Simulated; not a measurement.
Ga12NHO17: results and run times by method

The system is a supercell of composition Ga12NHO17. A run at the HSE06 level (31 atoms, 1×1×1 shifted k mesh) needed 29 s, on 8 threads of an Arm Neoverse V1, building on an earlier run.

Cell: 31 atoms, edges of 9.250, 5.877 and 6.416 Å, angles of 103.3°, 103.9° and 90°, 10.61 Å³ per atom. Single points with forces, run with an electronic-structure code. Settings: a 1×1×1 shifted k mesh; no spin polarisation. Each one ran with 8 threads of an Arm Neoverse V1.

Method  Basis                         Gap (eV)  Largest force (eV/Å)  Wall time  Notes
PBE     PAW (an earlier set), 550 eV  4.16      0.035                 3.9 s
r²SCAN  PAW (an earlier set), 500 eV  4.77      0.343                 5.6 s
HSE06   PAW (an earlier set), 420 eV  5.96      0.450                 29 s       started from an earlier run; also populations and analysis of states

No ratio to PBE is drawn for r²SCAN or HSE06, since the runs differ in settings. At one k point in this cell, the results of HSE06 may be off.

The HSE06 run was launched with:
    dft run input.yaml --threads 8 --pin off --max-ram 18841MiB --backend cpu --events-out ev --progress --plain --runs-dir out

Each time is the wall time of a single run on a host shared with other jobs, which makes it rough. The times of the program are those of a development build of December 2026. Gaps lie between the cell's highest filled and lowest empty level on the k mesh. The 1×1×1 mesh is coarse, and a denser one would cost more. The results hold for the settings shown, and need not be converged.
